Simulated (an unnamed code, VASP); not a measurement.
# TlSbAs2: PBEsol and r²SCAN

The system is a crystal of composition TlSbAs2. A relaxation of cell and atoms at the r²SCAN+rVV10 level (8 atoms, 6×6×2 k mesh) needed 85 min in VASP, with 1 MPI rank on an Intel Xeon.

Starting cell: 8 atoms, space group P6_3/mmc, edges of 3.999, 3.999 and 14.046 Å, angles of 90°, 90° and 120°, 24.31 Å³ per atom. Relaxation of cell and atoms, computed with VASP 6.6.1. Settings: plane waves to 550 eV with PAW (As, Sb, Tl_d); a 6×6×2 k mesh; no spin polarisation. r²SCAN+rVV10 took 85 min with 1 MPI rank on an Intel Xeon. Result: relaxed volume 24.76 Å³/atom, no gap.

The time of r²SCAN+rVV10 includes a first relaxation with PBE, which took 21 min.

Starting cell: 8 atoms, space group P1, edges of 3.978, 3.992 and 14.095 Å, angles of 89.3°, 91.3° and 120°, 24.23 Å³ per atom. Relaxation of cell and atoms, run with the unnamed code. Settings: plane waves to 420 eV with PAW; a 6×6×2 k mesh; no spin polarisation; PBEsol. Result: relaxed volume 24.34 Å³/atom, no gap.

Each step of the r²SCAN+rVV10 run was launched with `mpirun -np 1 vasp_std > vasp.out`.

Times are wall-clock times, each measured once on a host shared with other jobs, which makes it rough. The results hold for the settings shown, and need not be converged.
